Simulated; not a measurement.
Timings for Mo2Si2: PBE, CCSD(T) and more

Mo2Si2 has 4 atoms, and is taken here as neutral and with spin multiplicity 1. A run at the CCSD(T)/def2-TZVPP level (196 basis functions) needed 40 s, on 2 threads of an Arm Neoverse V1, building on an earlier run. Every run below took under a minute.

Neighbour distances: Mo–Mo 2.10 Å, Mo–Si 2.42 Å, Si–Si 2.52 Å. Single points, computed with an electronic-structure code. Settings: no search from other starts. Each one ran with 2 threads of an Arm Neoverse V1.

Method        Basis                       Energy (hartree)  Correlation energy (hartree)  HOMO–LUMO gap (eV)  Wall time  Notes
PBE-D4        def2-TZVP (154 functions)   −715.16889        –                             1.20                3.5 s      core potential; started from an earlier run
r²SCAN-D4     def2-TZVP (154 functions)   −715.38299        –                             1.64                8.5 s      core potential; started from an earlier run
HF            STO-3G (72 functions)       −8442.87516       –                             8.77                1.6 s
B3LYP-D4      def2-TZVP (154 functions)   −715.43971        –                             2.83                6.5 s      core potential; started from an earlier run
CAM-B3LYP-D4  def2-TZVP (154 functions)   −715.21627        –                             5.23                7.0 s      core potential; started from an earlier run
ωB97M-V       def2-TZVP (154 functions)   −715.09348        –                             6.57                23 s       core potential; started from an earlier run
B2PLYP        def2-TZVP (154 functions)   −714.95413        –                             –                   11 s       10 frozen orbitals; core potential; started from an earlier run
MP2           def2-TZVP (154 functions)   −714.05283        −1.32286                      –                   4.9 s      10 frozen orbitals; core potential; started from an earlier run
RPA@PBE       def2-TZVP (154 functions)   −714.28767        −1.63043                      –                   8.5 s      10 frozen orbitals; core potential; started from an earlier run
CCSD(T)       def2-TZVPP (196 functions)  −714.14490        −1.40768                      –                   40 s       10 frozen orbitals; core potential; started from an earlier run

No ratio to PBE-D4/def2-TZVP is drawn for the higher levels, because of different settings or a start from an earlier run. The T1 diagnostic reaches 0.054, so coupled cluster is less dependable here than usual.

The CCSD(T)/def2-TZVPP run was launched with:
    dft run in.yaml --threads 2 --pin off --events-out ev --progress --plain --max-ram 4352MiB

Times are wall-clock times, each measured once on a host shared with other jobs, which makes it rough. The program was a development build of December 2026, and later builds may differ in speed. Results belong to these settings; their convergence is not shown here.
